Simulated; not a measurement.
SnH4Se2 at 11 levels of theory: results, times and hardware

SnH4Se2 (SMILES [SeH][SnH2][SeH]) has 7 atoms, and is taken here as neutral and with spin multiplicity 1. A run at the CCSD(T)/def2-TZVPP level (202 basis functions) needed 1.8 min, on 4 threads of an Arm Neoverse V2. Every run below took under five minutes.

Neighbour distances: Sn–Se 2.53 Å, Sn–H 1.70 Å, Se–H 1.47 Å. Single points, computed with an electronic-structure code. Settings: core potential. Each run used 4 threads of an Arm Neoverse V2.

Method      Basis                       Energy (hartree)  Correlation energy (hartree)  HOMO–LUMO gap (eV)  Dipole (D)  Wall time  Notes
LDA         def2-TZVPP (202 functions)  −5012.64710       –                             3.59                –           0.90 s
BLYP-D4     def2-TZVPP (202 functions)  −5019.88108       –                             3.57                –           1.7 s
B97M-V      def2-TZVPP (202 functions)  −5018.98621       –                             4.31                –           7.5 s
r²SCAN-D4   def2-TZVPP (202 functions)  −5019.91950       –                             4.16                1.33        3.5 s      also forces
HSE06-D4    def2-TZVPP (202 functions)  −5019.30587       –                             4.87                –           2.9 s
PBE0-D4     def2-TZVPP (202 functions)  −5019.30203       –                             5.63                –           2.5 s
r²SCAN0-D4  def2-TZVPP (202 functions)  −5019.87765       –                             5.91                –           4.3 s
B2PLYP      def2-TZVPP (202 functions)  −5018.88654       –                             –                   –           4.3 s      22 frozen orbitals
MP2         def2-QZVPP (380 functions)  −5017.21628       −1.69971                      –                   –           14 s       22 frozen orbitals
RPA@PBE     def2-TZVPP (202 functions)  −5016.68450       −1.32442                      –                   –           3.7 s      22 frozen orbitals
CCSD(T)     def2-TZVPP (202 functions)  −5016.34594       −0.92646                      –                   –           1.8 min    22 frozen orbitals

With matching settings and hardware, B2PLYP/def2-TZVPP took about 2.5 times as long as BLYP-D4/def2-TZVPP, RPA@PBE/def2-TZVPP about 2.2 times and CCSD(T)/def2-TZVPP about 64 times. No ratio to BLYP-D4/def2-TZVPP is drawn for r²SCAN-D4/def2-TZVPP or MP2/def2-QZVPP, since the runs differ in settings.

The CCSD(T)/def2-TZVPP run was launched with:
    dft run in.yaml --threads 4 --pin off --events-out ev --progress --plain --max-ram 10444MiB

Times are wall-clock times, each measured once on a host shared with other jobs, which makes it rough. The program was a development build of December 2026, and later builds may differ in speed. Unless noted, its times include a search for a lower state from other starts. Results belong to these settings; their convergence is not shown here.
